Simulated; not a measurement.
# The cost of calculations on C5H7F

C5H7F (SMILES CC1=C(F)C1C) has 13 atoms, and is taken here as neutral and with spin multiplicity 1. A run at the CCSD(T)/def2-TZVPP level (284 basis functions) needed 6.3 min, on 4 threads of an Arm Neoverse V1. Every run below took under ten minutes.

Neighbour distances: C–F 1.32 Å, C–C 1.28 to 1.55 Å, C–H 1.09 to 1.10 Å. Single points, computed with an electronic-structure code. Each run used 4 threads of an Arm Neoverse V1.

| Method | Basis | Energy (hartree) | Correlation energy (hartree) | HOMO–LUMO gap (eV) | Dipole (D) | Wall time | Notes |
| --- | --- | --- | --- | --- | --- | --- | --- |
| PBE-D4 | def2-TZVPP (284 functions) | −294.26046 | – | 5.51 | 1.58 | 3.2 s | also forces |
| r²SCAN-D4 | def2-TZVPP (284 functions) | −294.44694 | – | 5.98 | 1.64 | 6.0 s | also forces |
| PBE0-D4 | def2-TZVPP (284 functions) | −294.28211 | – | 7.74 | – | 3.4 s |  |
| ωB97M-V | def2-TZVPP (284 functions) | −294.48596 | – | 11.52 | 1.68 | 14 s | also forces |
| ωB97X-V | def2-TZVPP (284 functions) | −294.51771 | – | 12.04 | – | 9.5 s |  |
| B2PLYP | def2-TZVPP (284 functions) | −294.37018 | – | – | – | 7.5 s | 6 frozen orbitals |
| MP2 | def2-QZVPP (552 functions) | −294.02628 | −1.14885 | – | – | 34 s | 6 frozen orbitals |
| CCSD(T) | def2-TZVPP (284 functions) | −294.02029 | −1.15577 | – | – | 6.3 min | 6 frozen orbitals |

At the same numerical settings on the same kind of machine, r²SCAN-D4/def2-TZVPP took about 1.9 times as long as PBE-D4/def2-TZVPP, and ωB97M-V/def2-TZVPP about 4.4 times. No ratio to PBE-D4/def2-TZVPP is drawn for the other higher levels, since the runs differ in settings.

The CCSD(T)/def2-TZVPP run was launched with `dft run in.yaml --threads 4 --pin off --events-out ev --progress --plain --max-ram 10444MiB`.

Each time is the wall time of a single run on a shared host, where other jobs can slow it. The times of the program are those of a development build of December 2026. Unless noted, its times include a search for a lower state from other starts. Results belong to these settings; their convergence is not shown here.
